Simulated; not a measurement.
# Timings for C2HClOSe: PBE and BHLYP

C2HClOSe (SMILES ClC1=C([SeH])O1) has 6 atoms, and is taken here as neutral and with spin multiplicity 1. A geometry optimisation at the BHLYP-D4/def2-SVP level (97 basis functions) needed 45 s, on 2 threads of an Intel Xeon Platinum 8488C (Sapphire Rapids). Every run below took under a minute.

Neighbour distances at the start include: C–Se 1.91 Å, C–Cl 1.80 Å, C–O 1.36 to 1.37 Å, C–C 1.37 Å. Geometry optimisations, computed with an electronic-structure code. Settings: def2-SVP (97 functions).
- PBE-D4: 27 s on 4 threads of an Intel Xeon Platinum 8488C (Sapphire Rapids); energy −3012.48587 hartree, dipole 1.29 D
- BHLYP-D4: 45 s on 2 threads of an Intel Xeon Platinum 8488C (Sapphire Rapids); energy −3013.03549 hartree, dipole 4.33 D

No ratio is drawn from the two times, since the runs differ in hardware and settings.

The BHLYP-D4 run was launched with `dft run input.yaml --threads 2 --pin off --max-ram 3072MiB --backend cpu --events-out ev --progress --plain --runs-dir out`.

Times are wall-clock times, each measured once on a host shared with other jobs, which makes it rough. The times of the program are those of a development build of December 2026. Unless noted, its times include a search for a lower state from other starts. The results hold for the settings shown, and need not be converged.
